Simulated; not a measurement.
# C7H6ClP: results and run times by method

C7H6ClP (SMILES C=Cc1ccc(Cl)cp1) has 15 atoms, and is taken here as neutral and with spin multiplicity 1. A run at the CCSD(T)/def2-SVP level (164 basis functions) took 2.9 min, on 2 threads of an Intel Xeon at 2.5 GHz (Skylake/Cascade Lake). Every run below took under five minutes.

Neighbour distances: C–Cl 1.76 Å, C–P 1.74 to 1.76 Å, C–C 1.34 to 1.47 Å, C–H 1.09 to 1.10 Å. Single points, run with an electronic-structure code. Each run used 2 threads of an Intel Xeon at 2.5 GHz (Skylake/Cascade Lake).

| Method | Basis | Energy (hartree) | Correlation energy (hartree) | Wall time | Notes |
| --- | --- | --- | --- | --- | --- |
| MP2 | def2-TZVPP (385 functions) | −1070.32566 | −1.44218 | 89 s | 17 frozen orbitals |
| CCSD(T) | def2-SVP (164 functions) | −1069.59103 | −1.27764 | 2.9 min | 17 frozen orbitals |

No cost ratio is given, since the runs differ in settings.

Another geometry was used too. Neighbour distances: C–Cl 1.74 Å, C–P 1.73 to 1.76 Å, C–C 1.33 to 1.46 Å, C–H 1.08 Å. Single point, computed with an electronic-structure code. Settings: def2-SVP (164 functions); no search from other starts. r²SCAN-D4 took 8.1 s on 2 threads of an Intel Xeon at 2.5 GHz (Skylake/Cascade Lake). Result: energy −1071.21881 hartree, HOMO–LUMO gap 3.16 eV.

The CCSD(T)/def2-SVP run was launched with `dft run input.yaml --threads 2 --pin off --max-ram 5220MiB --events-out events.jsonl --progress --plain --runs-dir runs`.

Times are wall-clock times, each measured once on a shared host, where other jobs can slow it. The program was a development build of December 2026, and later builds may differ in speed. Unless noted, its times include a search for a lower state from other starts. The results hold for the settings shown, and need not be converged.
